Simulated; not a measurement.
# InSiH3OCl: results and run times by method

InSiH3OCl has 7 atoms, and is taken here with a charge of −1 and with spin multiplicity 1. A run at the CCSD(T)/def2-SVP level (91 basis functions) finished in 11 s, on 1 thread of an Arm Neoverse V2.

Neighbour distances: In–Cl 2.54 Å, In–O 2.15 Å, Si–O 1.61 Å, Si–H 1.51 to 1.52 Å. Single points, computed with an electronic-structure code. Settings: def2-SVP (91 functions); core potential. Each one ran with 1 thread of an Arm Neoverse V2.

| Method | Energy (hartree) | Correlation energy (hartree) | Wall time | Notes |
| --- | --- | --- | --- | --- |
| BLYP | −1016.67109 | – | 2.3 s |  |
| PBE | −1016.31552 | – | 2.3 s |  |
| r²SCAN | −1016.72129 | – | 6.6 s |  |
| HF | −1014.12582 | – | 1.4 s |  |
| B3LYP | −1016.84777 | – | 3.6 s |  |
| PBE0-D4 | −1016.38836 | – | 3.6 s |  |
| ωB97M-V | −1016.61583 | – | 17 s |  |
| B2PLYP | −1016.12140 | – | 5.7 s | 15 frozen orbitals |
| MP2 | −1014.62492 | −0.49910 | 1.8 s | 15 frozen orbitals |
| RPA@PBE | −1014.91103 | −0.84023 | 5.1 s | 15 frozen orbitals |
| CCSD(T) | −1014.68107 | −0.55525 | 11 s | 15 frozen orbitals |

With matching settings and hardware, B2PLYP took about 2.5 times as long as PBE, MP2 about 0.81 times and RPA@PBE about 2.3 times. A ratio under one can come from fewer iterations or a quieter host. No ratio to PBE is drawn for CCSD(T), since the runs differ in settings. MP2 gives 90 % of the correlation energy of CCSD(T).

The CCSD(T) run was launched with `dft run run.yaml --threads 1 --pin off --max-ram 3480MiB --events-out events.jsonl --progress --plain --runs-dir runs`.

Each time is the wall time of a single run on a shared host, where other jobs can slow it. The times of the program are those of a development build of December 2026. Unless noted, its times include a search for a lower state from other starts. The results hold for the settings shown, and need not be converged.
